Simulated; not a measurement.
# Timings for CHNaSiTe: HF and r²SCAN

CHNaSiTe (SMILES [Na][Si]1=C[Te]1) has 5 atoms, and is taken here as neutral and with spin multiplicity 3, which need not be its ground state. A run at the r²SCAN-D4/def2-SVP level (78 basis functions) needed 7.2 s, on 1 thread of an Arm Neoverse V1. Every run below took under ten seconds.

Neighbour distances include: Si–Te 2.93 Å, C–Te 2.06 Å, Na–Si 2.79 Å, Si–C 1.78 Å. Single points, run with an electronic-structure code. Settings: unrestricted. Each run used 1 thread of an Arm Neoverse V1.
- r²SCAN-D4 (def2-SVP, 78 functions; no search from other starts; core potential): 7.2 s; energy −758.28162 hartree
- HF (STO-3G, 51 functions): 7.5 s; energy −7030.41427 hartree

No cost ratio is given, since the runs differ in settings.

The r²SCAN-D4/def2-SVP run was launched with `dft run input.yaml --threads 1 --pin off --max-ram 2610MiB --events-out events.jsonl --progress --plain --runs-dir runs`.

Times are wall-clock times, each measured once on a host shared with other jobs, which makes it rough. The program was a development build of December 2026, and later builds may differ in speed. Unless noted, its times include a search for a lower state from other starts. Results belong to these settings; their convergence is not shown here.
